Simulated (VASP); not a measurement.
# What PBE and HSE06 cost for Cu3TeSe3Cl

The system is a crystal of composition Cu3TeSe3Cl. A run at the HSE06 level (8 atoms, 2×2×2 k mesh) needed 14 min in VASP, with 1 MPI rank on an Intel Xeon Platinum 8375C (Ice Lake).

Cell: 8 atoms, space group R3m, edges of 5.576 Å, angles of 84.3°, 21.37 Å³ per atom. Single point with forces and stress, run with VASP 6.6.1. Settings: plane waves to 520 eV with PAW (Cl, Cu, Se, Te); a 2×2×2 k mesh; no spin polarisation. HSE06 took 14 min with 1 MPI rank on an Intel Xeon Platinum 8375C (Ice Lake). Result: gap 1.91 eV, pressure 6.4 GPa, largest force 1.590 eV/Å.

The forces show that the atoms are well away from equilibrium. The time of HSE06 includes a first step with PBE, which took 38 s.

Another cell: 8 atoms, space group R3m, edges of 5.594 Å, angles of 84.3°, 21.58 Å³ per atom. Single point with forces, stress and populations, run with VASP 6.6.1. Settings: plane waves to 600 eV with PAW (Cl, Cu, Se, Te); a 4×4×4 k mesh; spin-polarised. PBE+U (U = 6.77 eV on Cu) took 4.9 min with 1 MPI rank on an Intel Xeon Platinum 8488C (Sapphire Rapids). Result: gap 1.13 eV, pressure 7.1 GPa, largest force 2.173 eV/Å.

The forces show that the atoms are well away from equilibrium. A busy host probably lengthened the run of PBE+U.

Each step of the HSE06 run was launched with `mpirun -np 1 vasp_std > vasp.out`.

Times are wall-clock times, each measured once on a host shared with other jobs, which makes it rough. Gaps are read on the k mesh, which can miss the band edges. The results hold for the settings shown, and need not be converged.
